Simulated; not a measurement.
# C5H10AlB at 3 levels of theory: results, times and hardware

C5H10AlB (SMILES CB(C)CC#[C][AlH2]) has 17 atoms, and is taken here as neutral and with spin multiplicity 1. A run at the CCSD(T)/def2-SVP level (152 basis functions) took 32 s, on 4 threads of an Arm Neoverse V1.

Neighbour distances include: Al–C 1.90 Å, C–C 1.23 to 1.45 Å, B–C 1.56 to 1.60 Å, Al–H 1.59 Å. Single points, computed with an electronic-structure code. Hardware for each run: 4 threads of an Arm Neoverse V1.

| Method | Basis | Energy (hartree) | Correlation energy (hartree) | Wall time | Notes |
| --- | --- | --- | --- | --- | --- |
| MP2 | def2-TZVPP (368 functions) | −462.81661 | −0.99914 | 17 s | 11 frozen orbitals |
| CCSD(T) | def2-SVP (152 functions) | −462.42079 | −0.92577 | 32 s | 11 frozen orbitals |

No ratio is drawn from the two times, since the runs differ in settings.

Another geometry was used too. Neighbour distances include: Al–C 1.93 Å, C–C 1.22 to 1.44 Å, B–C 1.57 to 1.60 Å, Al–H 1.55 Å. Single point, computed with an electronic-structure code. Settings: def2-SVP (152 functions); no search from other starts. r²SCAN-D4 took 2.8 s on 4 threads of an Arm Neoverse V1. Result: energy −463.36990 hartree.

The CCSD(T)/def2-SVP run was launched with `dft run input.yaml --threads 4 --pin off --max-ram 7830MiB --events-out events.jsonl --progress --plain --runs-dir runs`.

Each time is the wall time of a single run on a shared host, where other jobs can slow it. The program was a development build of December 2026, and later builds may differ in speed. Unless noted, its times include a search for a lower state from other starts. Results belong to these settings; their convergence is not shown here.
